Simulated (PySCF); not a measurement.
# C2H6Cl4Si2: results and run times by method

C2H6Cl4Si2 (SMILES C[Si](C)(Cl)[Si](Cl)(Cl)Cl) has 14 atoms, and is taken here as neutral and with spin multiplicity 1. An NMR calculation at the PBE0/pcSseg-1 level (208 basis functions) finished in 34 s in PySCF, on 1 thread of an Arm Neoverse V1. Every run below took under a minute.

Neighbour distances: Si–Cl 2.06 to 2.08 Å, Si–Si 2.33 Å, Si–C 1.86 to 1.87 Å, C–H 1.10 Å. NMR calculations, computed with PySCF 2.14.0 (with in-house routines). Settings: pcSseg-1 (208 functions); density fitting; continuum solvent, chloroform. Each run used 1 thread of an Arm Neoverse V1.

| Method | Mean C shielding (ppm) | Mean H shielding (ppm) | HOMO–LUMO gap (eV) | Wall time |
| --- | --- | --- | --- | --- |
| PBE0 | 183.6 | 30.56 | 7.62 | 34 s |
| WP04 | 170.8 | 30.83 | 6.94 | 35 s |
| ωB97X-D | 183.9 | 30.69 | 11.14 | 50 s |

Each time is the wall time of a single run on a shared host, where other jobs can slow it. The results hold for the settings shown, and need not be converged.
